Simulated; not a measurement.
# Timings for Pb: PBE and r²SCAN

The system is a periodic cell of composition Pb. A run at the r²SCAN level (27 atoms, 3×3×3 k mesh) took 20 s, on 8 threads of an Intel Xeon at 2.7 GHz. Every run below took under a minute.

Cell: 27 atoms, space group Fm-3m, edges of 10.690 Å, angles of 60°, 31.99 Å³ per atom. Single point with forces and stress, computed with an electronic-structure code. Settings: plane waves to 420 eV with PAW; a 5×5×5 k mesh; no spin polarisation. PBE took 33 s on 4 threads of an Intel Xeon at 2.7 GHz. Result: no gap, pressure 0.0 GPa.

Another cell: 27 atoms, space group Fm-3m, edges of 10.597 Å, angles of 60°, 31.17 Å³ per atom. Single point with forces, stress and fields on a grid, run with an electronic-structure code. Settings: plane waves to 500 eV with PAW; a 3×3×3 k mesh; no spin polarisation. r²SCAN took 20 s on 8 threads of an Intel Xeon at 2.7 GHz. Result: no gap, pressure −0.2 GPa.

The r²SCAN run was launched with `dft run input.yaml --threads 8 --pin off --max-ram 20480MiB --backend cpu --events-out ev --progress --plain --runs-dir out`.

Each time is the wall time of a single run on a host shared with other jobs, which makes it rough. The program was a development build of December 2026, and later builds may differ in speed. The results hold for the settings shown, and need not be converged.
